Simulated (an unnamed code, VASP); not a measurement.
# How long does r²SCAN take for RbTh3F13?

The system is a periodic cell of composition RbTh3F13. A run at the r²SCAN level (34 atoms, 3×3×3 k mesh) needed 7.2 min in VASP, on one NVIDIA H100 GPU and 4 MPI ranks on an AMD EPYC 7R13 (Zen 3).

Cell: 34 atoms, space group Pmc2_1, edges of 8.181, 7.438 and 8.659 Å, angles of 90°, 15.50 Å³ per atom. Single point with forces, stress and field gradients, run with VASP 6.6.1. Settings: plane waves to 800 eV with PAW (F, Rb_sv, Th); a 3×3×3 k mesh; no spin polarisation. r²SCAN took 7.2 min on one NVIDIA H100 GPU and 4 MPI ranks on an AMD EPYC 7R13 (Zen 3). Result: gap 7.35 eV, pressure −0.1 GPa, largest force 0.090 eV/Å.

The time of r²SCAN includes a first step with PBE, which took 3.2 min.

Starting cell: 34 atoms, space group Pmc2_1, edges of 8.176, 7.445 and 8.649 Å, angles of 90°, 15.48 Å³ per atom. Relaxation of the atoms, computed with the unnamed code. Further output: populations and field gradients. Settings: plane waves to 420 eV with PAW; a 3×3×3 k mesh; no spin polarisation. PBE result: gap 6.60 eV.

Each step of the r²SCAN run was launched with `mpirun -np 4 vasp_std > vasp.out`.

Times are wall-clock times, each measured once on a shared host, where other jobs can slow it. Other jobs may have used the GPU too. Gaps are read on the k mesh, which can miss the band edges. The results hold for the settings shown, and need not be converged.
